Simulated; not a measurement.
# CH2ClF3Si: results and run times by method

CH2ClF3Si (SMILES FC[Si](F)(F)Cl) has 8 atoms, and is taken here as neutral and with spin multiplicity 1. A run at the CCSD(T)/def2-SVP level (102 basis functions) needed 5.7 s, on 2 threads of an Intel Xeon 6975P-C (Granite Rapids). Every run below took under ten seconds.

Neighbour distances include: Si–Cl 2.02 Å, Si–F 1.61 Å, Si–C 1.87 Å, C–F 1.38 Å. Single points, computed with an electronic-structure code. Each run used 2 threads of an Intel Xeon 6975P-C (Granite Rapids).
- PBE0 (def2-SVPD, 156 functions; also forces): 3.3 s; energy −1087.63460 hartree, HOMO–LUMO gap 9.53 eV, dipole 1.77 D
- MP2 (def2-TZVPP, 236 functions; 14 frozen orbitals): 3.6 s; energy −1087.36319 hartree, correlation energy −1.21415 hartree
- CCSD(T) (def2-SVP, 102 functions; 14 frozen orbitals): 5.7 s; energy −1086.40565 hartree, correlation energy −0.96105 hartree

No ratio to PBE0/def2-SVPD is drawn for MP2/def2-TZVPP or CCSD(T)/def2-SVP, since the runs differ in settings.

Another geometry was used too. Neighbour distances include: Si–Cl 1.97 Å, Si–F 1.60 Å, Si–C 1.91 Å, C–F 1.38 Å. Single point, run with an electronic-structure code. Settings: def2-SVP (102 functions); no search from other starts. r²SCAN-D4 took 1.2 s on 2 threads of an Intel Xeon 6975P-C (Granite Rapids). Result: energy −1087.99171 hartree, HOMO–LUMO gap 7.76 eV.

The CCSD(T)/def2-SVP run was launched with `dft run input.yaml --threads 2 --pin off --max-ram 4350MiB --events-out events.jsonl --progress --plain --runs-dir runs`.

Times are wall-clock times, each measured once on a host shared with other jobs, which makes it rough. The program was a development build of December 2026, and later builds may differ in speed. Unless noted, its times include a search for a lower state from other starts. The results hold for the settings shown, and need not be converged.
